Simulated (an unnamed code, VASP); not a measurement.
# SrN2H4 at 2 levels of theory: results, times and hardware

The system is a periodic cell of composition SrN2H4. A run at the r²SCAN level (28 atoms, 5×4×5 k mesh) finished in 2.9 min in the unnamed code, on 1 thread of an Arm Neoverse V1.

Cell: 28 atoms, space group P2_1/c, edges of 6.722, 7.748 and 6.649 Å, angles of 90°, 109.8° and 90°, 11.63 Å³ per atom. Single points with forces, stress, populations and field gradients, run with the unnamed code. Settings: a 5×4×5 k mesh; no spin polarisation. Hardware for each run: 1 thread of an Arm Neoverse V1.
- PBE (plane waves to 420 eV with PAW): 87 s; gap 2.41 eV, pressure 1.3 GPa, largest force 0.227 eV/Å
- r²SCAN (plane waves to 500 eV with PAW): 2.9 min; gap 2.82 eV, pressure −0.4 GPa, largest force 0.099 eV/Å

No ratio is drawn from the two times, since the runs differ in settings.

The cell is the same as above. Single point with forces, stress and field gradients, run with VASP 6.6.1. Settings: plane waves to 580 eV with PAW (H, N, Sr_sv); a 5×4×5 k mesh; no spin polarisation. r²SCAN result: gap 2.83 eV, pressure 0.0 GPa, largest force 0.019 eV/Å.

The r²SCAN (unnamed code) run was launched with `dft run input.yaml --threads 1 --pin off --max-ram 2560MiB --backend cpu --events-out ev --progress --plain --runs-dir out`.

Each time is the wall time of a single run on a host shared with other jobs, which makes it rough. The unnamed code was a development build of December 2026, and later builds may differ in speed. Gaps are read on the k mesh, which can miss the band edges. Results belong to these settings; their convergence is not shown here.
